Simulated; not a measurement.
# What PBE and r²SCAN cost for Be2Yb2SiP2

The system is a crystal of composition Be2Yb2SiP2. A run at the r²SCAN level (7 atoms, 12×12×12 k mesh) needed 6.3 min, on 1 thread of an Arm Neoverse N1.

Starting cell: 7 atoms, space group R-3m, edges of 8.792 Å, angles of 29.2°, 20.46 Å³ per atom. Relaxation of cell and atoms, run with an electronic-structure code. Settings: plane waves to 420 eV with PAW; a 4×4×4 k mesh; no spin polarisation. PBE took 3.0 min on 1 thread of an Arm Neoverse N1. Result: relaxed volume 18.18 Å³/atom, no gap.

Another cell: 7 atoms, space group R-3m, edges of 10.652 Å, angles of 20.1°, 17.93 Å³ per atom. Single point with forces and stress, run with an electronic-structure code. Settings: plane waves to 500 eV with PAW; a 12×12×12 k mesh; no spin polarisation. r²SCAN took 6.3 min on 1 thread of an Arm Neoverse N1. Result: no gap, pressure −0.2 GPa, largest force 0.062 eV/Å.

The r²SCAN run was launched with `dft run input.yaml --threads 1 --pin off --max-ram 2560MiB --backend cpu --events-out ev --progress --plain --runs-dir out`.

Each time is the wall time of a single run on a host shared with other jobs, which makes it rough. The program was a development build of December 2026, and later builds may differ in speed. Results belong to these settings; their convergence is not shown here.
